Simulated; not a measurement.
CH6BClFNO at 2 levels of theory: results, times and hardware

CH6BClFNO has 12 atoms, and is taken here as neutral and with spin multiplicity 1. A geometry optimisation at the r²SCAN-D4/def2-SVP level (118 basis functions) finished in 49 s, on 4 threads of an Intel Xeon Platinum 8259CL (Cascade Lake). Every run below took under a minute.

Neighbour distances at the start include: B–Cl 1.84 Å, B–F 1.32 Å, B–O 1.35 Å, C–N 1.45 Å. No bond of normal length joins BHOClF and CH5N, which come within 2.58 Å. Geometry optimisation, run with an electronic-structure code. Settings: def2-SVP (118 functions). r²SCAN-D4 took 49 s on 4 threads of an Intel Xeon Platinum 8259CL (Cascade Lake). Result: energy −756.22322 hartree, dipole 5.09 D.

Neighbour distances at the start include: B–Cl 1.77 Å, B–F 1.34 Å, B–O 1.36 Å, C–N 1.45 Å. No bond of normal length joins BHOClF and CH5N, which come within 2.13 Å. Geometry optimisation, computed with an electronic-structure code. Settings: def2-SVP (118 functions). PBE-D4 took 30 s on 4 threads of an Intel Xeon Platinum 8488C (Sapphire Rapids). Result: energy −755.87833 hartree, dipole 4.90 D.

The r²SCAN-D4 run was launched with:
    dft run input.yaml --threads 4 --pin off --max-ram 5120MiB --backend cpu --events-out ev --progress --plain --runs-dir out

Each time is the wall time of a single run on a shared host, where other jobs can slow it. The program was a development build of December 2026, and later builds may differ in speed. Unless noted, its times include a search for a lower state from other starts. Results belong to these settings; their convergence is not shown here.
